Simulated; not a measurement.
# The cost of calculations on LiTi2O4

The system is a crystal of composition LiTi2O4. A relaxation of cell and atoms at the r²SCAN level (7 atoms, 6×6×6 k mesh) finished in 87 s, on 4 threads of an Intel Xeon Platinum 8259CL (Cascade Lake). Every run below took under five minutes.

Starting cell: 7 atoms, space group I-4m2, edges of 4.046, 4.046 and 5.088 Å, angles of 113.4°, 113.4° and 90°, 9.84 Å³ per atom. Relaxations of cell and atoms, computed with an electronic-structure code. Settings: a 6×6×6 k mesh. Each one ran with 4 threads of an Intel Xeon Platinum 8259CL (Cascade Lake).
- PBE (plane waves to 420 eV with PAW; no spin polarisation): 26 s; relaxed volume 10.05 Å³/atom, no gap
- PBEsol+U (plane waves to 420 eV with PAW; U = 3 eV on Ti; spin-polarised; also populations): 2.0 min; relaxed volume 10.34 Å³/atom, no gap, net moment 1.00 μB
- r²SCAN (plane waves to 500 eV with PAW; spin-polarised; also populations): 87 s; relaxed volume 9.83 Å³/atom, no gap, net moment 0.94 μB

No ratio to PBE is drawn for r²SCAN, since the runs differ in settings.

The r²SCAN run was launched with `dft run input.yaml --threads 4 --pin off --max-ram 10240MiB --backend cpu --events-out ev --progress --plain --runs-dir out`.

Each time is the wall time of a single run on a shared host, where other jobs can slow it. The times of the program are those of a development build of December 2026. With spin, its times can include a search for a lower state. Some runs may not have reached the lowest state. Results belong to these settings; their convergence is not shown here.
